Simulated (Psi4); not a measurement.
# How long does MP3 take for SiH4Te?

SiH4Te (SMILES [SiH3][TeH]) has 6 atoms, and is taken here as neutral and with spin multiplicity 1. A run at the MP3/def2-TZVP level (111 basis functions) took 17 s in Psi4, on 1 thread of an Intel Xeon Platinum 8375C (Ice Lake). Every run below took under a minute.

Neighbour distances: Si–Te 2.49 Å, Te–H 1.66 Å, Si–H 1.48 Å. Single points, run with Psi4 1.11. Settings: core potential.

| Method | Basis | Energy (hartree) | Correlation energy (hartree) | HOMO–LUMO gap (eV) | Dipole (D) | Wall time | Hardware | Notes |
| --- | --- | --- | --- | --- | --- | --- | --- | --- |
| PBE | def2-SVP (64 functions) | −559.65155 | – | 4.03 | 0.53 | 10 s | 1 thread, Intel Xeon Platinum 8581C (Emerald Rapids) | also forces |
| revSCAN | def2-TZVPP (148 functions) | −560.08954 | – | 4.60 | 0.48 | 11 s | 1 thread, Intel Xeon Platinum 8581C (Emerald Rapids) | density fitting |
| HF | def2-TZVP (111 functions) | −558.28353 | – | 11.02 | 0.79 | 4.2 s | 1 thread, Intel Xeon 6975P-C (Granite Rapids) |  |
| ωB97X | def2-TZVP (111 functions) | −559.97690 | – | 9.93 | 0.58 | 42 s | 1 thread, Intel Xeon Platinum 8488C (Sapphire Rapids) | also forces |
| DSD-PBEP86 | def2-TZVP (111 functions) | −559.32345 | – | – | – | 20 s | 1 thread, Intel Xeon Platinum 8375C (Ice Lake) | 9 frozen orbitals; density fitting for correlation |
| MP3 | def2-TZVP (111 functions) | −558.86467 | −0.58114 | – | – | 17 s | 1 thread, Intel Xeon Platinum 8375C (Ice Lake) | 9 frozen orbitals |

No ratio to PBE/def2-SVP is drawn for the higher levels, since the runs differ in hardware or settings.

The MP3/def2-TZVP run was launched with `psi4 -n 1 calc.in calc.out`.

Each time is the wall time of a single run on a shared host, where other jobs can slow it. The results hold for the settings shown, and need not be converged.
